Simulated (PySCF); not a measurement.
# What OPBE and PBE0 cost for C5H6F3O2

C5H6F3O2 (SMILES O=C([O-])CCCC(F)(F)F) has 16 atoms, and is taken here with a charge of −1 and with spin multiplicity 1. An NMR calculation at the PBE0/pcSseg-1 level (200 basis functions) needed 22 s in PySCF, on 1 thread of an AMD EPYC 9R14 (Zen 4).

Neighbour distances: C–F 1.34 to 1.36 Å, C–O 1.23 to 1.24 Å, C–C 1.50 to 1.60 Å, C–H 1.09 to 1.10 Å. NMR calculations with field gradients, computed with PySCF 2.14.0 (with in-house routines). Settings: density fitting. Hardware for each run: 1 thread of an AMD EPYC 9R14 (Zen 4).
- OPBE (6-31G, 102 functions): 20 s; mean C shielding 123.5 ppm, mean H shielding 30.46 ppm, HOMO–LUMO gap 5.09 eV
- PBE0 (pcSseg-1, 200 functions): 22 s; mean C shielding 103.9 ppm, mean H shielding 29.11 ppm, HOMO–LUMO gap 6.63 eV

No cost ratio is given, since the runs differ in settings.

Times are wall-clock times, each measured once on a host shared with other jobs, which makes it rough. The results hold for the settings shown, and need not be converged.
